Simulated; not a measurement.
How long does r²SCAN take for InSe?

The system is a crystal of composition InSe. A relaxation of cell and atoms at the r²SCAN level (8 atoms, 4×4×4 k mesh) took 8.3 min, on 1 thread of an Arm Neoverse V2.

Starting cell: 8 atoms, space group P2_13, edges of 6.268 Å, angles of 90°, 30.78 Å³ per atom. Relaxations of cell and atoms, run with an electronic-structure code. Settings: a 4×4×4 k mesh; no spin polarisation.

Method  Basis        Relaxed volume (Å³/atom)  Gap (eV)  Wall time  Hardware
PBE     PAW, 420 eV  26.28                     none      3.2 min    1 thread, Intel Xeon Platinum 8488C (Sapphire Rapids)
r²SCAN  PAW, 500 eV  25.33                     none      8.3 min    1 thread, Arm Neoverse V2

No cost ratio is given, since the runs differ in hardware and settings.

The r²SCAN run was launched with:
    dft run input.yaml --threads 1 --pin off --max-ram 3072MiB --backend cpu --events-out ev --progress --plain --runs-dir out

Each time is the wall time of a single run on a host shared with other jobs, which makes it rough. The program was a development build of December 2026, and later builds may differ in speed. Results belong to these settings; their convergence is not shown here.
